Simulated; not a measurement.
# The cost of calculations on W2Te4

W2Te4 has 6 atoms, and is taken here as neutral and with spin multiplicity 3, which need not be its ground state. A run at the MP2/def2-TZVP level (280 basis functions) needed 92 s, on 4 threads of an Arm Neoverse V1, building on an earlier run. Every run below took under five minutes.

Neighbour distances: W–W 2.29 Å, W–Te 2.59 to 3.71 Å, Te–Te 3.07 Å. Single points, computed with an electronic-structure code. Settings: def2-TZVP (280 functions); unrestricted; no search from other starts; core potential; started from an earlier run. Each run used 4 threads of an Arm Neoverse V1.
- PBE-D4: 16 s; energy −1206.60933 hartree
- r²SCAN-D4: 42 s; energy −1207.00484 hartree
- B3LYP-D4: 35 s; energy −1206.90521 hartree
- PBE0-D4: 45 s; energy −1206.53490 hartree
- r²SCAN0-D4: 1.8 min; energy −1206.74864 hartree
- MP2 (16 frozen orbitals): 92 s; energy −1203.55073 hartree, correlation energy −2.65780 hartree

No ratio to PBE-D4 is drawn for the higher levels, because of a start from an earlier run. ⟨S²⟩ of the unrestricted determinant reaches 3.40, against 2.00 for a pure spin state.

The MP2 run was launched with `dft run in.yaml --threads 4 --pin off --events-out ev --progress --plain --max-ram 4787MiB`.

Each time is the wall time of a single run on a host shared with other jobs, which makes it rough. The program was a development build of December 2026, and later builds may differ in speed. Results belong to these settings; their convergence is not shown here.
